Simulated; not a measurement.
C4H7F2N: results and run times by method

C4H7F2N (SMILES C=C(N)CC(F)F) has 14 atoms, and is taken here as neutral and with spin multiplicity 1. A run at the CCSD(T)/def2-SVP level (133 basis functions) needed 48 s, on 2 threads of an Arm Neoverse V1. Every run below took under a minute.

Neighbour distances include: C–F 1.36 to 1.37 Å, C–N 1.39 Å, C–C 1.35 to 1.52 Å, N–H 1.01 Å. Single points, run with an electronic-structure code. Each one ran with 2 threads of an Arm Neoverse V1.

Method   Basis                       Energy (hartree)  Correlation energy (hartree)  Wall time  Notes
MP2      def2-TZVPP (315 functions)  −410.39966        −1.36865                      14 s       7 frozen orbitals
CCSD(T)  def2-SVP (133 functions)    −409.70750        −1.16295                      48 s       7 frozen orbitals

No ratio is drawn from the two times, since the runs differ in settings.

Another geometry was used too. Neighbour distances include: C–F 1.36 Å, C–N 1.38 Å, C–C 1.33 to 1.52 Å, N–H 1.01 Å. Single point, run with an electronic-structure code. Settings: def2-SVP (133 functions); no search from other starts. r²SCAN-D4 took 2.9 s on 2 threads of an Arm Neoverse V1. Result: energy −410.54373 hartree, HOMO–LUMO gap 5.26 eV.

The CCSD(T)/def2-SVP run was launched with:
    dft run input.yaml --threads 2 --pin off --max-ram 5220MiB --events-out events.jsonl --progress --plain --runs-dir runs

Each time is the wall time of a single run on a shared host, where other jobs can slow it. The program was a development build of December 2026, and later builds may differ in speed. Unless noted, its times include a search for a lower state from other starts. The results hold for the settings shown, and need not be converged.
